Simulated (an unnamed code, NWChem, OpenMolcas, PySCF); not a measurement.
# How long does CCSD(T) take for CH6BSb?

CH6BSb (SMILES C[BH][SbH2]) has 9 atoms, and is taken here as neutral and with spin multiplicity 1. A run at the CCSD(T)/def2-TZVPP level (196 basis functions) finished in 96 s in the unnamed code, on 2 threads of an Arm Neoverse V1.

Neighbour distances include: B–Sb 2.23 Å, B–C 1.55 Å, Sb–H 1.70 Å, C–H 1.09 to 1.10 Å. Single points, computed with the unnamed code. Settings: core potential. Each run used 2 threads of an Arm Neoverse V1.

| Method | Basis | Energy (hartree) | Correlation energy (hartree) | HOMO–LUMO gap (eV) | Dipole (D) | Wall time | Notes |
| --- | --- | --- | --- | --- | --- | --- | --- |
| BLYP-D4 | def2-TZVPP (196 functions) | −306.72701 | – | 3.31 | – | 2.3 s |  |
| revPBE-D4 | def2-TZVPP (196 functions) | −306.85540 | – | 3.32 | – | 2.2 s |  |
| B97M-V | def2-TZVPP (196 functions) | −306.82425 | – | 3.73 | – | 9.5 s |  |
| r²SCAN-D4 | def2-TZVPP (196 functions) | −306.86000 | – | 3.81 | 1.19 | 4.7 s | also forces |
| HSE06-D4 | def2-TZVPP (196 functions) | −306.72418 | – | 4.42 | – | 3.2 s |  |
| PBE0-D4 | def2-TZVPP (196 functions) | −306.73140 | – | 5.18 | – | 2.9 s |  |
| ωB97X-V | def2-TZVPP (196 functions) | −306.77476 | – | 9.47 | – | 9.0 s |  |
| B2PLYP | def2-TZVPP (196 functions) | −306.52967 | – | – | – | 6.0 s | 6 frozen orbitals |
| MP2 | def2-QZVPP (376 functions) | −306.20150 | −0.89549 | – | – | 19 s | 6 frozen orbitals |
| RPA@PBE | def2-TZVPP (196 functions) | −306.28899 | −1.02565 | – | – | 6.5 s | 6 frozen orbitals |
| CCSD(T) | def2-TZVPP (196 functions) | −305.99134 | −0.69024 | – | – | 96 s | 6 frozen orbitals |

With matching settings and hardware, B2PLYP/def2-TZVPP took about 2.7 times as long as BLYP-D4/def2-TZVPP, RPA@PBE/def2-TZVPP about 2.9 times and CCSD(T)/def2-TZVPP about 42 times. No ratio to BLYP-D4/def2-TZVPP is drawn for r²SCAN-D4/def2-TZVPP or MP2/def2-QZVPP, since the runs differ in settings.

Neighbour distances include: B–Sb 2.23 Å, B–C 1.55 Å, Sb–H 1.70 Å, C–H 1.09 to 1.10 Å. Single points, run with PySCF 2.14.0. Settings: def2-SVPD (120 functions); core potential.

| Method | Energy (hartree) | Correlation energy (hartree) | HOMO–LUMO gap (eV) | Dipole (D) | Notes |
| --- | --- | --- | --- | --- | --- |
| PBE | −306.61667 | – | 3.28 | 1.06 |  |
| r²SCAN | −306.77790 | – | 3.82 | 1.15 |  |
| HF | −305.22273 | – | 10.68 | 1.33 | also forces |
| PBE0 | −306.64959 | – | 5.18 | 1.14 |  |
| CCSD(T) | −305.65862 | −0.43590 | – | – | 6 frozen orbitals |

The geometry is the same as just above. Single points with forces, computed with NWChem 7.3.0. Settings: def2-SVPD (120 functions); core potential. Hardware for each run: 1 thread of an Intel Xeon Platinum 8488C (Sapphire Rapids).

| Method | Energy (hartree) | Correlation energy (hartree) | HOMO–LUMO gap (eV) | Dipole (D) | Notes |
| --- | --- | --- | --- | --- | --- |
| PBE | −306.61666 | – | 3.28 | 1.06 |  |
| HF | −305.22273 | – | 10.68 | 1.33 |  |
| PBE0 | −306.64958 | – | 5.18 | 1.14 |  |
| MP2 | −305.59415 | −0.37143 | – | – | 6 frozen orbitals |

The geometry is the same as just above. Single points, run with OpenMolcas 26.06. Settings: def2-SVPD (120 functions); core potential. Hardware for each run: 1 thread of an AMD EPYC 7R43 (Zen 3).

| Method | Energy (hartree) | Correlation energy (hartree) | HOMO–LUMO gap (eV) | Dipole (D) | Notes |
| --- | --- | --- | --- | --- | --- |
| PBE | −306.61667 | – | 3.28 | 1.06 | also forces |
| TPSS | −306.66358 | – | 3.52 | 1.08 | also forces |
| HF | −305.22273 | – | 10.68 | 1.33 | also forces |
| MP2 | −305.59415 | −0.37143 | – | – | 6 frozen orbitals |

At the same numerical settings on the same kind of machine, TPSS took about as long as PBE. No ratio to PBE is drawn for MP2, since the runs differ in settings.

The CCSD(T)/def2-TZVPP run was launched with `dft run in.yaml --threads 2 --pin off --events-out ev --progress --plain --max-ram 4352MiB`.

Times are wall-clock times, each measured once on a shared host, where other jobs can slow it. The times of the unnamed code are those of a development build of December 2026. Unless noted, its times include a search for a lower state from other starts. The results hold for the settings shown, and need not be converged.
